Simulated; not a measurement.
# The cost of calculations on NaSi47C47

The system is a supercell of composition NaSi47C47 with a charge of −2 per cell. A run at the HSE06 level (95 atoms, 1×1×1 shifted k mesh) took 70 s, on one NVIDIA H100 GPU and 5 threads of an AMD EPYC 7R13 (Zen 3), building on an earlier run. Every run below took under five minutes.

Cell: 95 atoms, edges of 10.718, 10.718 and 10.129 Å, angles of 90°, 90° and 120°, 10.61 Å³ per atom. Single points with forces, run with an electronic-structure code. Settings: a 1×1×1 shifted k mesh; spin-polarised; total moment held. Hardware for each run: one NVIDIA H100 GPU and 5 threads of an AMD EPYC 7R13 (Zen 3).

| Method | Basis | Gap (eV) | Largest force (eV/Å) | Net moment (μB) | Wall time | Notes |
| --- | --- | --- | --- | --- | --- | --- |
| PBE | PAW (an earlier set), 420 eV | 0.59 | 0.017 | 1.00 | 23 s | started from an earlier run |
| r²SCAN | PAW (an earlier set), 500 eV | 1.00 | 0.158 | 1.00 | 21 s |  |
| HSE06 | PAW (an earlier set), 420 eV | – | 0.252 | – | 70 s | started from an earlier run; also populations, field gradients and analysis of states |

No ratio to PBE is drawn for r²SCAN or HSE06, since the runs differ in settings. At one k point in this cell, the results of HSE06 may be off. A busy host probably lengthened the runs of PBE and r²SCAN.

Each time is the wall time of a single run on a shared host, where other jobs can slow it. Other jobs may have used the GPU too. The program was a development build of December 2026, and later builds may differ in speed. With spin, its times can include a search for a lower state. Gaps lie between the cell's highest filled and lowest empty level on the k mesh. The results hold for the settings shown, and need not be converged.
